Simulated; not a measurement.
# The cost of calculations on LiAl2BH4

LiAl2BH4 has 8 atoms, and is taken here as neutral and with spin multiplicity 1. A run at the CCSD(T)/def2-TZVPP level (190 basis functions) took 29 s, on 2 threads of an Intel Xeon Platinum 8259CL (Cascade Lake). Every run below took under a minute.

Neighbour distances include: Al–Al 2.80 Å, Al–B 1.95 to 2.12 Å, Li–Al 2.53 to 2.61 Å, Li–B 2.57 Å. Single points, run with an electronic-structure code. Settings: def2-TZVPP (190 functions). Each one ran with 2 threads of an Intel Xeon Platinum 8259CL (Cascade Lake).
- PBE-D4: 2.7 s; energy −519.25917 hartree
- r²SCAN-D4: 4.5 s; energy −519.51960 hartree
- B3LYP-D4: 3.7 s; energy −519.66395 hartree
- PBE0-D4: 3.4 s; energy −519.31250 hartree, HOMO–LUMO gap 3.00 eV
- ωB97M-V: 14 s; energy −519.52256 hartree
- CCSD(T) (11 frozen orbitals): 29 s; energy −518.63094 hartree, correlation energy −0.39768 hartree

With matching settings and hardware, r²SCAN-D4 took about 1.6 times as long as PBE-D4, ωB97M-V about 5.0 times and CCSD(T) about 11 times.

The CCSD(T) run was launched with `dft run in.yaml --threads 2 --pin off --events-out ev --progress --plain --max-ram 4352MiB`.

Times are wall-clock times, each measured once on a host shared with other jobs, which makes it rough. The program was a development build of December 2026, and later builds may differ in speed. Unless noted, its times include a search for a lower state from other starts. Results belong to these settings; their convergence is not shown here.
